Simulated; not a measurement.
# Timings for CH6O3SZr: B3LYP and PBE0

CH6O3SZr (SMILES C[S][Zr]([OH])([OH])[OH]) has 12 atoms, and is taken here as neutral and with spin multiplicity 3, which need not be its ground state. A run at the PBE0/def2-SVPD level (198 basis functions) took 33 s, on 2 threads of an Arm Neoverse V1. Every run below took under a minute.

Neighbour distances include: Zr–S 2.46 Å, Zr–O 1.92 to 1.93 Å, C–S 1.83 Å, O–H 0.95 Å. Single point with forces, computed with an electronic-structure code. Settings: def2-mTZVP (164 functions); unrestricted; core potential. B3LYP-D3(BJ) took 17 s on 4 threads of an Arm Neoverse V1. Result: energy −712.85986 hartree, dipole 1.23 D.

Another geometry was used too. Neighbour distances include: Zr–S 2.46 Å, Zr–O 1.91 to 1.92 Å, C–S 1.83 Å, O–H 0.96 Å. Single point, computed with an electronic-structure code. Settings: def2-SVPD (198 functions); unrestricted; core potential. PBE0 took 33 s on 2 threads of an Arm Neoverse V1. Result: energy −711.97372 hartree.

The PBE0/def2-SVPD run was launched with `dft run input.yaml --threads 2 --pin off --max-ram 6090MiB --events-out events.jsonl --progress --plain --runs-dir runs`.

Times are wall-clock times, each measured once on a shared host, where other jobs can slow it. The times of the program are those of a development build of December 2026. Unless noted, its times include a search for a lower state from other starts. Results belong to these settings; their convergence is not shown here.
